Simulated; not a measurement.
# Timings for SnSi: PBE and r²SCAN

The system is a crystal of composition SnSi. A run at the r²SCAN level (2 atoms, 4×7×6 k mesh) needed 3.2 s, on 1 thread of an Intel Xeon 6975P-C (Granite Rapids). Every run below took under five minutes.

Starting cell: 2 atoms, space group Pmm2, edges of 2.685, 5.167 and 2.820 Å, angles of 90°, 19.56 Å³ per atom. Relaxation of cell and atoms, computed with an electronic-structure code. Settings: plane waves to 420 eV with PAW; a 7×4×7 k mesh; no spin polarisation. PBE took 70 s on 1 thread of an Intel Xeon at 2.3 GHz. Result: relaxed volume 22.12 Å³/atom, no gap.

A busy host probably lengthened the run of PBE.

Another cell: 2 atoms, space group Pmm2, edges of 5.093, 2.646 and 2.780 Å, angles of 90°, 18.73 Å³ per atom. Single point with forces and stress, computed with an electronic-structure code. Settings: plane waves to 500 eV with PAW; a 4×7×6 k mesh; no spin polarisation. r²SCAN took 3.2 s on 1 thread of an Intel Xeon 6975P-C (Granite Rapids). Result: no gap, pressure 19.1 GPa, largest force 0.276 eV/Å.

The r²SCAN run was launched with `dft run input.yaml --threads 1 --pin off --max-ram 2560MiB --backend cpu --events-out ev --progress --plain --runs-dir out`.

Each time is the wall time of a single run on a host shared with other jobs, which makes it rough. The times of the program are those of a development build of December 2026. The results hold for the settings shown, and need not be converged.
